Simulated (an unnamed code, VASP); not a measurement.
# LiHfSe2 at 4 levels of theory: results, times and hardware

The system is a crystal of composition LiHfSe2. A run at the LC-ωPBE level (4 atoms, 6×6×4 k mesh) took 2.1 min in the unnamed code, on 4 threads of an Intel Xeon Platinum 8259CL (Cascade Lake).

Starting cell: 4 atoms, space group P-3m1, edges of 3.706, 3.706 and 6.600 Å, angles of 90°, 90° and 120°, 19.62 Å³ per atom. Relaxations of cell and atoms, computed with VASP 6.6.1. Settings: plane waves to 600 eV with PAW (Hf_pv, Li_sv, Se); a 7×7×4 k mesh; no spin polarisation.
- PBEsol: relaxed volume 19.08 Å³/atom, no gap
- r²SCAN: relaxed volume 19.63 Å³/atom, no gap

The cell relaxes to 19.63 Å³ per atom with r²SCAN, against 19.08 with PBEsol.

Another cell: 4 atoms, space group P-3m1, edges of 3.699, 3.699 and 6.624 Å, angles of 90°, 90° and 120°, 19.62 Å³ per atom. Single points with forces, stress and populations, computed with the unnamed code. Settings: plane waves to 420 eV with PAW; a 6×6×4 k mesh; no spin polarisation. Each one ran with 4 threads of an Intel Xeon Platinum 8259CL (Cascade Lake).
- PBE (also fields on a grid): 3.2 s; no gap, pressure 0.8 GPa, largest force 0.027 eV/Å
- LC-ωPBE (also DOS): 2.1 min; no gap, pressure −3.1 GPa, largest force 0.308 eV/Å

No cost ratio is given, since the runs differ in settings.

The LC-ωPBE run was launched with `dft run input.yaml --threads 4 --pin off --max-ram 8192MiB --backend cpu --events-out ev --progress --plain --runs-dir out`.

Times are wall-clock times, each measured once on a shared host, where other jobs can slow it. The unnamed code was a development build of December 2026, and later builds may differ in speed. The results hold for the settings shown, and need not be converged.
